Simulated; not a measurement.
# How long does r²SCAN take for MgCu6S6?

The system is a periodic cell of composition MgCu6S6. A run at the r²SCAN level (13 atoms, 10×10×2 k mesh) needed 14 min, on 1 thread of an Arm Neoverse V1.

Cell: 13 atoms, space group P1, edges of 3.744, 3.763 and 18.000 Å, angles of 90.6°, 90.5° and 119.8°, 16.92 Å³ per atom. Single points with forces, stress, populations and field gradients, run with an electronic-structure code. Settings: a 10×10×2 k mesh; no spin polarisation. Hardware for each run: 1 thread of an Arm Neoverse V1.
- PBE (plane waves to 420 eV with PAW): 6.7 min; no gap, pressure 0.9 GPa, largest force 0.095 eV/Å
- r²SCAN (plane waves to 500 eV with PAW): 14 min; no gap, pressure −1.4 GPa, largest force 0.125 eV/Å

No cost ratio is given, since the runs differ in settings.

The r²SCAN run was launched with `dft run input.yaml --threads 1 --pin off --max-ram 3072MiB --backend cpu --events-out ev --progress --plain --runs-dir out`.

Each time is the wall time of a single run on a shared host, where other jobs can slow it. The program was a development build of December 2026, and later builds may differ in speed. The results hold for the settings shown, and need not be converged.
